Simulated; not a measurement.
What PBE and PBE0 cost for In9P10H28

In9P10H28 has 47 atoms, and is taken here with a charge of +2 and with spin multiplicity 2. A run at the PBE0-D4/def2-SVP level (554 basis functions) took 22 s, on one NVIDIA H100 GPU and 2 threads of an AMD EPYC 7R13 (Zen 3). Every run below took under a minute.

Neighbour distances: In–P 2.52 to 2.69 Å, In–H 1.72 to 1.76 Å, P–H 1.43 to 1.44 Å. Single points, computed with an electronic-structure code. Settings: def2-SVP (554 functions); unrestricted; no search from other starts; density fitting; core potential. Hardware for each run: one NVIDIA H100 GPU and 2 threads of an AMD EPYC 7R13 (Zen 3).

Method      Energy (hartree)  Wall time  Notes
PBE-D4      −5138.64679       12 s       started from an earlier run
PBE0-D4     −5138.97223       22 s
r²SCANh-D4  −5140.47242       27 s       started from an earlier run

No ratio to PBE-D4 is drawn for PBE0-D4 or r²SCANh-D4, because of different settings or a start from an earlier run.

The PBE0-D4 run was launched with:
    dft run in.yaml --threads 2 --pin off --events-out ev --progress --plain --max-ram 32768MiB --backend cuda --devices 0, --max-vram 18GiB

Each time is the wall time of a single run on a host shared with other jobs, which makes it rough. Other jobs may have used the GPU too. The times of the program are those of a development build of December 2026. Results belong to these settings; their convergence is not shown here.
